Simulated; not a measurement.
# How long does CCSD(T) take for C2H3AlCl2?

C2H3AlCl2 has 8 atoms, and is taken here as neutral and with spin multiplicity 1. A run at the CCSD(T)/def2-TZVPP level (230 basis functions) took 3.8 min, on 4 threads of an Arm Neoverse V2, building on an earlier run.

Neighbour distances: Al–Cl 2.09 to 2.10 Å, Al–C 1.92 Å, C–C 1.34 Å, C–H 1.10 Å. Single points, run with an electronic-structure code. Settings: no search from other starts; started from an earlier run. Each one ran with 4 threads of an Arm Neoverse V2.

| Method | Basis | Energy (hartree) | Correlation energy (hartree) | HOMO–LUMO gap (eV) | Dipole (D) | Wall time | Notes |
| --- | --- | --- | --- | --- | --- | --- | --- |
| BLYP-D4 | def2-TZVP (191 functions) | −1241.01436 | – | 4.81 | – | 1.6 s |  |
| PBE-D4 | def2-TZVP (191 functions) | −1240.42204 | – | 4.86 | – | 1.6 s |  |
| B97M-V | def2-TZVP (191 functions) | −1240.74543 | – | 5.25 | – | 7.0 s |  |
| r²SCAN-D4 | def2-TZVP (191 functions) | −1240.90543 | – | 5.29 | 2.20 | 3.9 s | also forces |
| HF | def2-TZVP (191 functions) | −1238.60078 | – | 12.33 | – | 1.4 s |  |
| BHLYP-D4 | def2-TZVP (191 functions) | −1241.00432 | – | 8.68 | – | 2.4 s |  |
| LC-ωPBE | def2-TZVP (191 functions) | −1240.64204 | – | 11.75 | – | 1.9 s |  |
| PBE0-D4 | def2-TZVP (191 functions) | −1240.52870 | – | 6.84 | – | 2.4 s |  |
| PBE-QIDH | def2-TZVP (191 functions) | −1240.25177 | – | – | – | 3.7 s | 17 frozen orbitals |
| MP2 | def2-TZVP (191 functions) | −1239.34849 | −0.74771 | – | – | 1.8 s | 17 frozen orbitals |
| RPA@PBE | def2-TZVP (191 functions) | −1239.78930 | −1.24166 | – | – | 3.4 s | 17 frozen orbitals |
| CCSD(T) | def2-TZVPP (230 functions) | −1239.45449 | −0.85239 | – | – | 3.8 min | 17 frozen orbitals |

No ratio to PBE-D4/def2-TZVP is drawn for the higher levels, because of different settings or a start from an earlier run.

The CCSD(T)/def2-TZVPP run was launched with `dft run in.yaml --threads 4 --pin off --events-out ev --progress --plain --max-ram 3916MiB`.

Each time is the wall time of a single run on a host shared with other jobs, which makes it rough. The program was a development build of December 2026, and later builds may differ in speed. Results belong to these settings; their convergence is not shown here.
